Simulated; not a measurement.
# C4H12Sn at 3 levels of theory: results, times and hardware

C4H12Sn has 17 atoms, and is taken here with a charge of −1 and with spin multiplicity 2. A run at the PBE0-D4/def2-TZVPD level (312 basis functions) took 10 s, on one NVIDIA H100 GPU and 2 threads of an AMD EPYC 7R13 (Zen 3). Every run below took under a minute.

Neighbour distances: Sn–C 2.16 to 2.17 Å, C–C 1.53 Å, Sn–H 1.73 Å, C–H 1.10 Å. Single points, run with an electronic-structure code. Settings: def2-TZVPD (312 functions); unrestricted; no search from other starts; core potential. Each run used one NVIDIA H100 GPU and 2 threads of an AMD EPYC 7R13 (Zen 3).
- PBE-D4 (started from an earlier run): 11 s; energy −373.73996 hartree
- HF (started from an earlier run): 7.5 s; energy −371.79492 hartree
- PBE0-D4: 10 s; energy −373.77804 hartree

No ratio to PBE-D4 is drawn for PBE0-D4, since the runs differ in settings. The highest filled level lies above zero in at least one run, where the extra charge is then held only by the finite basis.

The PBE0-D4 run was launched with `dft run in.yaml --threads 2 --pin off --events-out ev --progress --plain --max-ram 32768MiB --backend cuda --devices 0, --max-vram 18GiB`.

Times are wall-clock times, each measured once on a host shared with other jobs, which makes it rough. Other jobs may have used the GPU too. The program was a development build of December 2026, and later builds may differ in speed. The results hold for the settings shown, and need not be converged.
